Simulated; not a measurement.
Timings for C2H9AlSi2: PBE, CCSD(T) and more

C2H9AlSi2 (SMILES C[SiH2][Al]1[CH2][SiH2]1) has 14 atoms, and is taken here as neutral and with spin multiplicity 1. A run at the CCSD(T)/def2-TZVPP level (314 basis functions) needed 15 min, on 4 threads of an Arm Neoverse V1.

Neighbour distances include: Al–Si 2.34 to 2.45 Å, Si–C 1.88 to 1.92 Å, Al–C 1.96 Å, Si–H 1.49 Å. Single points, run with an electronic-structure code. Each run used 4 threads of an Arm Neoverse V1.

Method     Basis                       Energy (hartree)  Correlation energy (hartree)  HOMO–LUMO gap (eV)  Dipole (D)  Wall time  Notes
PBE-D4     def2-TZVPP (314 functions)  −902.50947        –                             2.07                1.68        4.5 s      also forces
r²SCAN-D4  def2-TZVPP (314 functions)  −902.92548        –                             2.42                1.70        8.5 s      also forces
PBE0-D4    def2-TZVPP (314 functions)  −902.60521        –                             3.74                –           7.0 s
ωB97M-V    def2-TZVPP (314 functions)  −902.93117        –                             7.32                1.84        22 s       also forces
ωB97X-V    def2-TZVPP (314 functions)  −902.89815        –                             7.77                –           15 s
B2PLYP     def2-TZVPP (314 functions)  −902.60884        –                             –                   –           11 s       17 frozen orbitals
MP2        def2-QZVPP (594 functions)  −901.50944        −0.71596                      –                   –           49 s       17 frozen orbitals
CCSD(T)    def2-TZVPP (314 functions)  −901.53846        −0.77294                      –                   –           15 min     17 frozen orbitals

At the same numerical settings on the same kind of machine, r²SCAN-D4/def2-TZVPP took about 1.9 times as long as PBE-D4/def2-TZVPP, and ωB97M-V/def2-TZVPP about 4.9 times. No ratio to PBE-D4/def2-TZVPP is drawn for the other higher levels, since the runs differ in settings.

The CCSD(T)/def2-TZVPP run was launched with:
    dft run in.yaml --threads 4 --pin off --events-out ev --progress --plain --max-ram 10444MiB

Each time is the wall time of a single run on a shared host, where other jobs can slow it. The program was a development build of December 2026, and later builds may differ in speed. Unless noted, its times include a search for a lower state from other starts. Results belong to these settings; their convergence is not shown here.
